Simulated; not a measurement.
How long does PBE0 take for Pb4O3?

Pb4O3 has 7 atoms, and is taken here with a charge of +1 and with spin multiplicity 2. A run at the PBE0-D4/def2-TZVP level (293 basis functions) took 15 s, on 4 threads of an Intel Xeon 6975P-C (Granite Rapids). Every run below took under a minute.

Neighbour distances: Pb–Pb 3.33 to 3.46 Å, Pb–O 2.28 to 2.29 Å. Single points, computed with an electronic-structure code. Settings: def2-TZVP (293 functions); unrestricted; no search from other starts; core potential. Hardware for each run: 4 threads of an Intel Xeon 6975P-C (Granite Rapids).

Method   Energy (hartree)  Wall time  Notes
PBE-D4   −997.19943        4.7 s      started from an earlier run
PBE0-D4  −997.02424        15 s

No ratio is drawn from the two times, since the runs differ in settings.

The PBE0-D4 run was launched with:
    dft run in.yaml --threads 4 --pin off --events-out ev --progress --plain --max-ram 4787MiB

Each time is the wall time of a single run on a shared host, where other jobs can slow it. The times of the program are those of a development build of December 2026. Results belong to these settings; their convergence is not shown here.
